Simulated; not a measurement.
# What PBE and PBE0 cost for In2Ga2P4

In2Ga2P4 has 8 atoms, and is taken here with a charge of +1 and with spin multiplicity 2. A run at the PBE0-D4/def2-SVP level (188 basis functions) took 27 s, on 4 threads of an Arm Neoverse V1. Every run below took under a minute.

Neighbour distances: In–P 2.73 to 3.10 Å, Ga–P 2.59 to 2.72 Å, P–P 2.22 to 2.29 Å. Single points, run with an electronic-structure code. Settings: def2-SVP (188 functions); unrestricted; no search from other starts; core potential. Each one ran with 4 threads of an Arm Neoverse V1.
- PBE-D4 (started from an earlier run): 11 s; energy −5593.26259 hartree
- LC-ωPBE (started from an earlier run): 29 s; energy −5593.42424 hartree
- PBE0-D4: 27 s; energy −5593.41886 hartree

No ratio to PBE-D4 is drawn for LC-ωPBE or PBE0-D4, because of different settings or a start from an earlier run.

The PBE0-D4 run was launched with `dft run in.yaml --threads 4 --pin off --events-out ev --progress --plain --max-ram 4787MiB`.

Times are wall-clock times, each measured once on a host shared with other jobs, which makes it rough. The program was a development build of December 2026, and later builds may differ in speed. The results hold for the settings shown, and need not be converged.
